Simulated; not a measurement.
# Timings for CH7BClNSi: LDA, CCSD(T) and more

CH7BClNSi (SMILES BN(C)[SiH2]Cl) has 12 atoms, and is taken here as neutral and with spin multiplicity 1. A run at the CCSD(T)/def2-TZVPP level (275 basis functions) took 2.0 min, on 4 threads of an Intel Xeon Platinum 8259CL (Cascade Lake). Every run below took under five minutes.

Neighbour distances include: Si–Cl 2.06 Å, Si–N 1.74 Å, C–N 1.46 Å, B–N 1.40 Å. Single points, computed with an electronic-structure code. Each run used 4 threads of an Intel Xeon Platinum 8259CL (Cascade Lake).

| Method | Basis | Energy (hartree) | Correlation energy (hartree) | HOMO–LUMO gap (eV) | Dipole (D) | Wall time | Notes |
| --- | --- | --- | --- | --- | --- | --- | --- |
| LDA | def2-TZVPP (275 functions) | −867.98641 | – | 5.70 | – | 1.6 s |  |
| revPBE-D4 | def2-TZVPP (275 functions) | −871.61724 | – | 5.84 | – | 2.4 s |  |
| B97M-V | def2-TZVPP (275 functions) | −871.58672 | – | 6.38 | – | 8.5 s |  |
| r²SCAN-D4 | def2-TZVPP (275 functions) | −871.64725 | – | 6.39 | 1.44 | 4.9 s | also forces |
| HSE06-D4 | def2-TZVPP (275 functions) | −871.33622 | – | 7.23 | – | 4.0 s |  |
| PBE0-D4 | def2-TZVPP (275 functions) | −871.35870 | – | 8.01 | – | 3.6 s |  |
| ωB97X-V | def2-TZVPP (275 functions) | −871.63242 | – | 12.49 | – | 9.0 s |  |
| PBE-QIDH | def2-TZVPP (275 functions) | −871.16942 | – | – | – | 7.0 s | 13 frozen orbitals |
| MP2 | def2-QZVPP (521 functions) | −870.57487 | −0.86158 | – | – | 27 s | 13 frozen orbitals |
| RPA@PBE | def2-TZVPP (275 functions) | −870.99915 | −1.37317 | – | – | 6.0 s | 13 frozen orbitals |
| CCSD(T) | def2-TZVPP (275 functions) | −870.57884 | −0.89359 | – | – | 2.0 min | 13 frozen orbitals |

With matching settings and hardware, PBE-QIDH/def2-TZVPP took about 4.4 times as long as LDA/def2-TZVPP, RPA@PBE/def2-TZVPP about 3.8 times and CCSD(T)/def2-TZVPP about 75 times. No ratio to LDA/def2-TZVPP is drawn for r²SCAN-D4/def2-TZVPP or MP2/def2-QZVPP, since the runs differ in settings.

The CCSD(T)/def2-TZVPP run was launched with `dft run in.yaml --threads 4 --pin off --events-out ev --progress --plain --max-ram 10444MiB`.

Each time is the wall time of a single run on a shared host, where other jobs can slow it. The program was a development build of December 2026, and later builds may differ in speed. Unless noted, its times include a search for a lower state from other starts. Results belong to these settings; their convergence is not shown here.
